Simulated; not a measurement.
# The cost of calculations on GeH4F2

GeH4F2 (SMILES FF.[GeH4]) has 7 atoms, and is taken here as neutral and with spin multiplicity 1. A run at the CCSD(T)/def2-TZVPPD level (202 basis functions) took 1.8 min, on 4 threads of an Arm Neoverse N1. Every run below took under five minutes.

Neighbour distances: F–F 1.38 Å, Ge–H 1.53 Å. No bond of normal length joins F2 and GeH4, which come within 3.36 Å. Single points, computed with an electronic-structure code. Hardware for each run: 4 threads of an Arm Neoverse N1.

| Method | Basis | Energy (hartree) | Correlation energy (hartree) | HOMO–LUMO gap (eV) | Wall time | Notes |
| --- | --- | --- | --- | --- | --- | --- |
| BLYP-D4 | def2-TZVPPD (202 functions) | −2279.03679 | – | – | 2.3 s |  |
| PBE-D4 | def2-TZVPPD (202 functions) | −2278.48520 | – | – | 2.0 s |  |
| B97M-V | def2-TZVPPD (202 functions) | −2278.53170 | – | – | 8.0 s |  |
| r²SCAN-D4 | def2-TZVPPD (202 functions) | −2278.89456 | – | – | 3.7 s |  |
| HF | STO-3G (32 functions) | −2250.04924 | – | – | 0.15 s |  |
| B3LYP-D4 | def2-TZVPPD (202 functions) | −2279.04678 | – | – | 3.2 s |  |
| PBE0-D4 | def2-TZVPPD (202 functions) | −2278.53151 | – | 6.22 | 2.8 s |  |
| ωB97M-V | def2-TZVPPD (202 functions) | −2278.80535 | – | – | 9.5 s |  |
| B2PLYP | def2-TZVPPD (202 functions) | −2278.50898 | – | – | 5.5 s | 11 frozen orbitals |
| MP2 | def2-QZVPPD (359 functions) | −2277.60677 | −1.10894 | – | 18 s | 11 frozen orbitals |
| CCSD(T) | def2-TZVPPD (202 functions) | −2277.29955 | −0.85164 | – | 1.8 min | 11 frozen orbitals |

At the same numerical settings on the same kind of machine, ωB97M-V/def2-TZVPPD took about 4.8 times as long as PBE-D4/def2-TZVPPD, B2PLYP/def2-TZVPPD about 2.8 times and CCSD(T)/def2-TZVPPD about 55 times. No ratio to PBE-D4/def2-TZVPPD is drawn for MP2/def2-QZVPPD, since the runs differ in settings.

The CCSD(T)/def2-TZVPPD run was launched with `dft run in.yaml --threads 4 --pin off --events-out ev --progress --plain --max-ram 9574MiB`.

Each time is the wall time of a single run on a host shared with other jobs, which makes it rough. The times of the program are those of a development build of December 2026. Unless noted, its times include a search for a lower state from other starts. Results belong to these settings; their convergence is not shown here.
